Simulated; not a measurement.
How long does PBE0 take for CrF3?

CrF3 has 4 atoms, and is taken here with a charge of −1 and with spin multiplicity 5, which need not be its ground state. A run at the PBE0-D4/def2-TZVPD level (168 basis functions) needed 7.5 s, on 4 threads of an Arm Neoverse V1, building on an earlier run. Every run below took under a minute.

Neighbour distances: Cr–F 1.73 Å. Single points, computed with an electronic-structure code. Settings: def2-TZVPD (168 functions); unrestricted; no search from other starts; started from an earlier run. Hardware for each run: 4 threads of an Arm Neoverse V1.

Method     Energy (hartree)  Wall time
PBE-D4     −1343.81593       5.5 s
r²SCAN-D4  −1344.18458       34 s
PBE0-D4    −1343.82507       7.5 s

No ratio to PBE-D4 is drawn for r²SCAN-D4 or PBE0-D4, because of a start from an earlier run. The highest filled level lies above zero in at least one run, where the extra charge is then held only by the finite basis.

The PBE0-D4 run was launched with:
    dft run in.yaml --threads 4 --pin off --events-out ev --progress --plain --max-ram 3916MiB

Times are wall-clock times, each measured once on a shared host, where other jobs can slow it. The times of the program are those of a development build of December 2026. Results belong to these settings; their convergence is not shown here.
